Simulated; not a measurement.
# CH7FOSi3: results and run times by method

CH7FOSi3 (SMILES O=C[Si](F)([SiH3])[SiH3]) has 13 atoms, and is taken here as neutral and with spin multiplicity 1. A run at the CCSD(T)/def2-SVP level (131 basis functions) took 21 s, on 2 threads of an Intel Xeon Platinum 8259CL (Cascade Lake). Every run below took under a minute.

Neighbour distances include: Si–Si 2.36 Å, Si–F 1.65 Å, Si–C 1.94 Å, C–O 1.21 Å. Single points, run with an electronic-structure code. Each run used 2 threads of an Intel Xeon Platinum 8259CL (Cascade Lake).
- MP2 (def2-TZVPP, 317 functions; 18 frozen orbitals): 15 s; energy −1084.20100 hartree, correlation energy −1.00095 hartree
- CCSD(T) (def2-SVP, 131 functions; 18 frozen orbitals): 21 s; energy −1083.49961 hartree, correlation energy −0.87893 hartree

No cost ratio is given, since the runs differ in settings.

Another geometry was used too. Neighbour distances include: Si–Si 2.33 Å, Si–F 1.64 Å, Si–C 1.91 Å, C–O 1.21 Å. Single point, run with an electronic-structure code. Settings: def2-SVP (131 functions); no search from other starts. r²SCAN-D4 took 2.6 s on 2 threads of an Intel Xeon Platinum 8259CL (Cascade Lake). Result: energy −1085.25246 hartree, HOMO–LUMO gap 3.14 eV.

The CCSD(T)/def2-SVP run was launched with `dft run input.yaml --threads 2 --pin off --max-ram 5220MiB --events-out events.jsonl --progress --plain --runs-dir runs`.

Each time is the wall time of a single run on a host shared with other jobs, which makes it rough. The program was a development build of December 2026, and later builds may differ in speed. Unless noted, its times include a search for a lower state from other starts. The results hold for the settings shown, and need not be converged.
